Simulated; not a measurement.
# Timings for C5H2N2OS: r²SCAN, CCSD(T) and more

C5H2N2OS (SMILES N#Cc1cncc(=S)o1) has 11 atoms, and is taken here as neutral and with spin multiplicity 1. A run at the CCSD(T)/def2-SVP level (140 basis functions) finished in 38 s, on 4 threads of an Arm Neoverse V1.

Neighbour distances include: C–S 1.63 Å, C–O 1.36 to 1.38 Å, C–N 1.16 to 1.37 Å, C–C 1.36 to 1.46 Å. Single points, run with an electronic-structure code. Each one ran with 4 threads of an Arm Neoverse V1.

| Method | Basis | Energy (hartree) | Correlation energy (hartree) | Wall time | Notes |
| --- | --- | --- | --- | --- | --- |
| MP2 | def2-TZVPP (318 functions) | −773.41078 | −1.54219 | 17 s | 13 frozen orbitals |
| CCSD(T) | def2-SVP (140 functions) | −772.63832 | −1.34136 | 38 s | 13 frozen orbitals |

No ratio is drawn from the two times, since the runs differ in settings.

Another geometry was used too. Neighbour distances include: C–S 1.63 Å, C–O 1.35 to 1.37 Å, C–N 1.14 to 1.36 Å, C–C 1.36 to 1.44 Å. Single point, computed with an electronic-structure code. Settings: def2-SVP (140 functions); no search from other starts. r²SCAN-D4 took 2.2 s on 4 threads of an Arm Neoverse V1. Result: energy −773.94709 hartree.

The CCSD(T)/def2-SVP run was launched with `dft run input.yaml --threads 4 --pin off --max-ram 7830MiB --events-out events.jsonl --progress --plain --runs-dir runs`.

Each time is the wall time of a single run on a host shared with other jobs, which makes it rough. The program was a development build of December 2026, and later builds may differ in speed. Unless noted, its times include a search for a lower state from other starts. The results hold for the settings shown, and need not be converged.
